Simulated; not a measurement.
# Timings for BSiNH6O: LDA, CCSD(T) and more

BSiNH6O (SMILES OBN[SiH3]) has 10 atoms, and is taken here as neutral and with spin multiplicity 1. A run at the CCSD(T)/def2-TZVPP level (219 basis functions) needed 34 s, on 2 threads of an Intel Xeon 6975P-C (Granite Rapids). Every run below took under a minute.

Neighbour distances include: Si–N 1.74 Å, B–O 1.37 Å, B–N 1.41 Å, Si–H 1.48 to 1.49 Å. Single points, run with an electronic-structure code. Hardware for each run: 2 threads of an Intel Xeon 6975P-C (Granite Rapids).

| Method | Basis | Energy (hartree) | Correlation energy (hartree) | HOMO–LUMO gap (eV) | Dipole (D) | Wall time | Notes |
| --- | --- | --- | --- | --- | --- | --- | --- |
| LDA | def2-TZVPP (219 functions) | −445.64188 | – | 6.14 | – | 0.80 s |  |
| revPBE-D4 | def2-TZVPP (219 functions) | −448.01548 | – | 6.22 | – | 1.4 s |  |
| B97M-V | def2-TZVPP (219 functions) | −448.01750 | – | 6.75 | – | 4.9 s |  |
| r²SCAN-D4 | def2-TZVPP (219 functions) | −448.00106 | – | 6.97 | 1.29 | 2.9 s | also forces |
| HSE06-D4 | def2-TZVPP (219 functions) | −447.79556 | – | 7.61 | – | 3.1 s |  |
| PBE0-D4 | def2-TZVPP (219 functions) | −447.81098 | – | 8.38 | – | 1.9 s |  |
| r²SCAN0-D4 | def2-TZVPP (219 functions) | −447.98007 | – | 8.94 | – | 3.6 s |  |
| PBE-QIDH | def2-TZVPP (219 functions) | −447.70324 | – | – | – | 4.2 s | 8 frozen orbitals |
| MP2 | pcseg-2 (208 functions) | −447.28190 | −0.66879 | – | – | 2.3 s | 8 frozen orbitals |
| RPA@PBE | def2-TZVPP (219 functions) | −447.71123 | −1.13781 | – | – | 4.8 s | 8 frozen orbitals |
| CCSD(T) | def2-TZVPP (219 functions) | −447.36384 | −0.74107 | – | – | 34 s | 8 frozen orbitals |

On like hardware and at like settings, PBE-QIDH/def2-TZVPP took about 3.1 times as long as revPBE-D4/def2-TZVPP, RPA@PBE/def2-TZVPP about 3.6 times and CCSD(T)/def2-TZVPP about 25 times. No ratio to revPBE-D4/def2-TZVPP is drawn for r²SCAN-D4/def2-TZVPP or MP2/pcseg-2, since the runs differ in settings.

The CCSD(T)/def2-TZVPP run was launched with `dft run in.yaml --threads 2 --pin off --events-out ev --progress --plain --max-ram 4352MiB`.

Each time is the wall time of a single run on a shared host, where other jobs can slow it. The times of the program are those of a development build of December 2026. Unless noted, its times include a search for a lower state from other starts. The results hold for the settings shown, and need not be converged.
